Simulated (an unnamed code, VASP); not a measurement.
# SrPb: results and run times by method

The system is a crystal of composition SrPb. A run at the r²SCAN level (2 atoms, 4×6×6 k mesh) took 5.0 min in VASP, with 1 MPI rank on an Intel Xeon.

Cell: 2 atoms, space group Immm, edges of 5.030 Å, angles of 138°, 108.9° and 86.2°, 38.77 Å³ per atom. Single point with forces, stress and populations, run with the unnamed code. Settings: all-electron LAPW; a 9×9×9 k mesh; no spin polarisation; PBE. Result: no gap, pressure 0.0 GPa.

Another cell: 2 atoms, edges of 5.030 Å, angles of 138°, 108.9° and 86.2°, 38.77 Å³ per atom. Single point with forces, stress and fields on a grid, run with VASP 6.6.1. Settings: plane waves to 550 eV with PAW (Pb_d, Sr_sv); a 4×6×6 k mesh; no spin polarisation. r²SCAN took 5.0 min with 1 MPI rank on an Intel Xeon. Result: no gap, pressure −0.5 GPa, largest force 0.339 eV/Å.

The time of r²SCAN includes a first step with PBE, which took 76 s.

Each step of the r²SCAN run was launched with `mpirun -np 1 vasp_std > vasp.out`.

Each time is the wall time of a single run on a shared host, where other jobs can slow it. The unnamed code was a development build of December 2026. Results belong to these settings; their convergence is not shown here.
